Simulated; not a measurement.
# What LDA and ωB97 cost for CH4ClFOSi

CH4ClFOSi has 9 atoms, and is taken here with a charge of +1 and with spin multiplicity 2. A run at the ωB97/ANO-RCC-VTZP level (214 basis functions) needed 48 s, on 4 threads of an AMD EPYC 7B13 (Zen 3). Every run below took under a minute.

Neighbour distances include: C–Cl 1.80 Å, Si–O 1.68 Å, C–F 1.36 Å, C–O 1.34 Å. Single points, run with an electronic-structure code. Each one ran with 4 threads of an AMD EPYC 7B13 (Zen 3).
- LDA (STO-3G, 37 functions; unrestricted): 0.85 s; energy −949.34637 hartree
- ωB97 (ANO-RCC-VTZP, 214 functions; restricted open-shell; also forces): 48 s; energy −967.15986 hartree

No cost ratio is given, since the runs differ in settings.

The ωB97/ANO-RCC-VTZP run was launched with `dft run in.yaml --threads 4 --pin off --events-out ev --progress --plain --max-ram 10444MiB`.

Each time is the wall time of a single run on a host shared with other jobs, which makes it rough. The times of the program are those of a development build of December 2026. Unless noted, its times include a search for a lower state from other starts. Results belong to these settings; their convergence is not shown here.
